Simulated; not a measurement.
# C6H14O2: results and run times by method

C6H14O2 (SMILES CCOCOC(C)C) has 22 atoms, and is taken here as neutral and with spin multiplicity 1. A run at the r²SCAN-D4/def2-SVP level (182 basis functions) finished in 2.4 s, on 2 threads of an Intel Xeon 6975P-C (Granite Rapids). Every run below took under ten seconds.

Neighbour distances: C–O 1.39 to 1.43 Å, C–C 1.52 to 1.53 Å, C–H 1.09 to 1.10 Å. Single points, computed with an electronic-structure code. Hardware for each run: 2 threads of an Intel Xeon 6975P-C (Granite Rapids).
- r²SCAN-D4 (def2-SVP, 182 functions; no search from other starts): 2.4 s; energy −386.98912 hartree, HOMO–LUMO gap 7.88 eV
- HF (STO-3G, 54 functions): 0.32 s; energy −380.29690 hartree

No ratio is drawn from the two times, since the runs differ in settings.

The r²SCAN-D4/def2-SVP run was launched with `dft run input.yaml --threads 2 --pin off --max-ram 5220MiB --events-out events.jsonl --progress --plain --runs-dir runs`.

Times are wall-clock times, each measured once on a shared host, where other jobs can slow it. The program was a development build of December 2026, and later builds may differ in speed. Unless noted, its times include a search for a lower state from other starts. The results hold for the settings shown, and need not be converged.
